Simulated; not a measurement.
# Ni2TlS2: results and run times by method

The system is a crystal of composition Ni2TlS2. A relaxation of cell and atoms at the r²SCAN level (5 atoms, 8×8×8 k mesh) finished in 80 s, on 2 threads of an Intel Xeon Platinum 8259CL (Cascade Lake). Every run below took under five minutes.

Starting cell: 5 atoms, space group I4/mmm, edges of 6.925 Å, angles of 148.2°, 148.2° and 45.6°, 18.36 Å³ per atom. Relaxations of cell and atoms, computed with an electronic-structure code. Settings: an 8×8×8 k mesh; no spin polarisation.

| Method | Basis | Relaxed volume (Å³/atom) | Gap (eV) | Wall time | Hardware |
| --- | --- | --- | --- | --- | --- |
| LDA | PAW, 420 eV | 16.69 | none | 84 s | 1 thread, Arm Neoverse V1 |
| PBEsol | PAW, 420 eV | 17.41 | none | 81 s | 1 thread, Arm Neoverse V1 |
| r²SCAN | PAW, 500 eV | 18.23 | none | 80 s | 2 threads, Intel Xeon Platinum 8259CL (Cascade Lake) |

No ratio to LDA is drawn for r²SCAN, since the runs differ in hardware and settings.

The r²SCAN run was launched with `dft run input.yaml --threads 2 --pin off --max-ram 5120MiB --backend cpu --events-out ev --progress --plain --runs-dir out`.

Times are wall-clock times, each measured once on a host shared with other jobs, which makes it rough. The times of the program are those of a development build of December 2026. Results belong to these settings; their convergence is not shown here.
